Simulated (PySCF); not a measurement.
# What PBE0 and B3LYP cost for C6H11NSi

C6H11NSi (SMILES CN(C)C1=C[SiH2]C=C1) has 19 atoms, and is taken here as neutral and with spin multiplicity 1. An NMR calculation at the B3LYP/pcSseg-1 level (198 basis functions) took 57 s in PySCF, on 1 thread of an Arm Neoverse N1.

Neighbour distances include: Si–C 1.85 to 1.88 Å, C–N 1.38 to 1.44 Å, C–C 1.35 to 1.49 Å, Si–H 1.50 Å. NMR calculations, run with PySCF 2.14.0 (with in-house routines). Settings: pcSseg-1 (198 functions); density fitting. Each run used 1 thread of an Arm Neoverse N1.
- B3LYP: 57 s; mean C shielding 75.3 ppm, mean H shielding 27.48 ppm, HOMO–LUMO gap 4.27 eV
- PBE0 (continuum solvent, acetonitrile): 58 s; mean C shielding 81.1 ppm, mean H shielding 27.20 ppm, HOMO–LUMO gap 4.59 eV

No cost ratio is given, since the runs differ in settings.

Times are wall-clock times, each measured once on a host shared with other jobs, which makes it rough. The results hold for the settings shown, and need not be converged.
